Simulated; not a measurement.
# How long does PBE0 take for GaN2H9?

GaN2H9 has 12 atoms, and is taken here as neutral and with spin multiplicity 3, which need not be its ground state. A run at the PBE0-D4/def2-TZVP level (164 basis functions) finished in 8.5 s, on 2 threads of an Arm Neoverse V1. Every run below took under a minute.

Neighbour distances: Ga–N 2.35 Å, Ga–H 1.60 Å, N–H 1.03 Å. Single points, run with an electronic-structure code. Settings: def2-TZVP (164 functions); unrestricted; no search from other starts. Hardware for each run: 2 threads of an Arm Neoverse V1.
- PBE-D4 (started from an earlier run): 4.5 s; energy −2039.17483 hartree
- r²SCAN-D4 (started from an earlier run): 14 s; energy −2039.52094 hartree
- PBE0-D4: 8.5 s; energy −2039.20153 hartree

No ratio to PBE-D4 is drawn for r²SCAN-D4 or PBE0-D4, because of different settings or a start from an earlier run.

The PBE0-D4 run was launched with `dft run in.yaml --threads 2 --pin off --events-out ev --progress --plain --max-ram 4352MiB`.

Each time is the wall time of a single run on a shared host, where other jobs can slow it. The program was a development build of December 2026, and later builds may differ in speed. Results belong to these settings; their convergence is not shown here.
